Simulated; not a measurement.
What PBE and RPA@PBE cost for Sn21AsH32

Sn21AsH32 has 54 atoms, and is taken here with a charge of −1 and with spin multiplicity 1. A run at the RPA@PBE/def2-SVP level (738 basis functions) needed 21 s, on one NVIDIA H100 GPU and 11 threads of an AMD EPYC 7R13 (Zen 3), building on an earlier run. Every run below took under a minute.

Neighbour distances: Sn–Sn 2.79 to 2.87 Å, Sn–As 2.63 to 2.64 Å, Sn–H 1.72 to 1.74 Å. Single points, run with an electronic-structure code. Settings: no search from other starts; core potential; started from an earlier run. Hardware for each run: one NVIDIA H100 GPU and 11 threads of an AMD EPYC 7R13 (Zen 3).

Method     Basis                       Energy (hartree)  Correlation energy (hartree)  HOMO–LUMO gap (eV)  Wall time  Notes
PBE-D4     def2-SVP (738 functions)    −6755.21321       –                             2.01                5.5 s      density fitting
r²SCAN-D4  def2-TZVP (1290 functions)  −6757.71793       –                             2.29                10 s       density fitting
PBE0-D4    def2-SVP (738 functions)    −6755.53710       –                             3.37                7.5 s      density fitting
MP2        def2-SVP (738 functions)    −6735.84815       −2.66789                      –                   16 s       93 frozen orbitals
RPA@PBE    def2-SVP (738 functions)    −6737.45391       −4.67147                      –                   21 s       93 frozen orbitals

No ratio to PBE-D4/def2-SVP is drawn for the higher levels, because of different settings or a start from an earlier run.

The RPA@PBE/def2-SVP run was launched with:
    dft run in.yaml --threads 11 --pin off --events-out ev --progress --plain --max-ram 174080MiB --backend cuda --devices 0, --max-vram 75GiB

Times are wall-clock times, each measured once on a shared host, where other jobs can slow it. The times of the program are those of a development build of December 2026. The results hold for the settings shown, and need not be converged.
